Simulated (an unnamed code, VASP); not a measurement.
# What r²SCAN cost for Be2ZrTe4

The system is a crystal of composition Be2ZrTe4. A relaxation of cell and atoms at the r²SCAN+rVV10 level (7 atoms, 6×6×6 k mesh) took 2.5 min in the unnamed code, on 4 threads of an Arm Neoverse V1.

Starting cell: 7 atoms, space group I-4, edges of 7.004 Å, angles of 129.4°, 129.4° and 74.4°, 28.56 Å³ per atom. Relaxation of cell and atoms, run with the unnamed code. Further output: fields on a grid. Settings: plane waves to 500 eV with PAW; a 6×6×6 k mesh; no spin polarisation. r²SCAN+rVV10 took 2.5 min on 4 threads of an Arm Neoverse V1. Result: relaxed volume 29.30 Å³/atom, gap 1.32 eV.

Starting cell: 7 atoms, space group I-4, edges of 6.887 Å, angles of 128.8°, 128.8° and 75.4°, 27.61 Å³ per atom. Relaxation of cell and atoms, computed with VASP 6.6.1. Settings: plane waves to 600 eV with PAW (Be, Te, Zr_sv); a 6×6×6 k mesh; no spin polarisation; PBEsol, with 1 MPI rank on an Intel Xeon. Result: relaxed volume 28.66 Å³/atom, gap 1.00 eV.

The r²SCAN+rVV10 run was launched with `dft run input.yaml --threads 4 --pin off --max-ram 4608MiB --backend cpu --events-out ev --progress --plain --runs-dir out`.

Times are wall-clock times, each measured once on a shared host, where other jobs can slow it. The times of the unnamed code are those of a development build of December 2026. Gaps are read on the k mesh, which can miss the band edges. The results hold for the settings shown, and need not be converged.
